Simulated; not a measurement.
# CO2Se at 4 levels of theory: results, times and hardware

CO2Se (SMILES O=[C+]O[Se]) has 4 atoms, and is taken here with a charge of +1 and with spin multiplicity 2. A run at the CCSD(T)/def2-SVP level (74 basis functions) took 22 s, on 1 thread of an Arm Neoverse V1.

Neighbour distances: Se–O 2.00 Å, C–O 1.14 to 1.21 Å. Single points, run with an electronic-structure code. Settings: unrestricted. Each run used 1 thread of an Arm Neoverse V1.

| Method | Basis | Energy (hartree) | Correlation energy (hartree) | Wall time | Notes |
| --- | --- | --- | --- | --- | --- |
| PBE0 | def2-TZVPD (174 functions) | −2589.31290 | – | 40 s | also forces |
| MP2 | def2-TZVPP (141 functions) | −2587.99009 | −0.80854 | 53 s | 12 frozen orbitals |
| CCSD(T) | def2-SVP (74 functions) | −2587.35457 | −0.70395 | 22 s | 12 frozen orbitals |

No ratio to PBE0/def2-TZVPD is drawn for MP2/def2-TZVPP or CCSD(T)/def2-SVP, since the runs differ in settings. ⟨S²⟩ of the unrestricted determinant reaches 1.09, against 0.75 for a pure spin state.

Another geometry was used too. Neighbour distances: Se–O 2.03 Å, C–O 1.12 to 1.17 Å. Single point, run with an electronic-structure code. Settings: def2-SVP (74 functions); unrestricted; no search from other starts. r²SCAN-D4 took 9.3 s on 1 thread of an Arm Neoverse V1. Result: energy −2589.17707 hartree.

⟨S²⟩ of the unrestricted determinant reaches 1.10, against 0.75 for a pure spin state.

The CCSD(T)/def2-SVP run was launched with `dft run input.yaml --threads 1 --pin off --max-ram 2610MiB --events-out events.jsonl --progress --plain --runs-dir runs`.

Each time is the wall time of a single run on a shared host, where other jobs can slow it. The program was a development build of December 2026, and later builds may differ in speed. Unless noted, its times include a search for a lower state from other starts. Results belong to these settings; their convergence is not shown here.
